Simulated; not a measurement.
How long does B3LYP take for C8H6S?

C8H6S (SMILES c1ccc2sccc2c1) has 15 atoms, and is taken here as neutral and with spin multiplicity 3, which need not be its ground state. A run at the B3LYP-D4/def2-TZVP level (321 basis functions) took 83 s, on 4 threads of an Arm Neoverse V1.

Neighbour distances: C–S 1.73 to 1.74 Å, C–C 1.35 to 1.43 Å, C–H 1.08 Å. Single point with forces, run with an electronic-structure code. Settings: def2-TZVP (321 functions); unrestricted. B3LYP-D4 took 83 s on 4 threads of an Arm Neoverse V1. Result: energy −706.70270 hartree, dipole 0.56 D.

Another geometry was used too. Neighbour distances: C–S 1.73 to 1.74 Å, C–C 1.35 to 1.43 Å, C–H 1.07 to 1.08 Å. Single point, run with an electronic-structure code. Settings: def2-SVP (160 functions); unrestricted; no search from other starts. r²SCAN-D4 took 5.4 s on 4 threads of an Arm Neoverse V2. Result: energy −705.98446 hartree.

The B3LYP-D4/def2-TZVP run was launched with:
    dft run input.yaml --threads 4 --pin off --max-ram 11264MiB --backend cpu --events-out ev --progress --plain --runs-dir out

Each time is the wall time of a single run on a shared host, where other jobs can slow it. The times of the program are those of a development build of December 2026. Unless noted, its times include a search for a lower state from other starts. Results belong to these settings; their convergence is not shown here.
